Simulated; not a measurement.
# C3H8BI at 2 levels of theory: results, times and hardware

C3H8BI (SMILES CC(C)BI) has 13 atoms, and is taken here as neutral and with spin multiplicity 1. A run at the r²SCAN-D4/def2-SVP level (122 basis functions) needed 2.6 s, on 2 threads of an Arm Neoverse V1. Every run below took under ten seconds.

Neighbour distances include: B–I 2.10 Å, C–C 1.53 to 1.54 Å, B–C 1.58 Å, C–H 1.09 to 1.10 Å. Single points, computed with an electronic-structure code. Each run used 2 threads of an Arm Neoverse V1.
- r²SCAN-D4 (def2-SVP, 122 functions; no search from other starts; core potential): 2.6 s; energy −441.61667 hartree
- HF (STO-3G, 55 functions): 0.48 s; energy −6991.98134 hartree

No cost ratio is given, since the runs differ in settings.

The r²SCAN-D4/def2-SVP run was launched with `dft run input.yaml --threads 2 --pin off --max-ram 4350MiB --events-out events.jsonl --progress --plain --runs-dir runs`.

Each time is the wall time of a single run on a host shared with other jobs, which makes it rough. The times of the program are those of a development build of December 2026. Unless noted, its times include a search for a lower state from other starts. The results hold for the settings shown, and need not be converged.
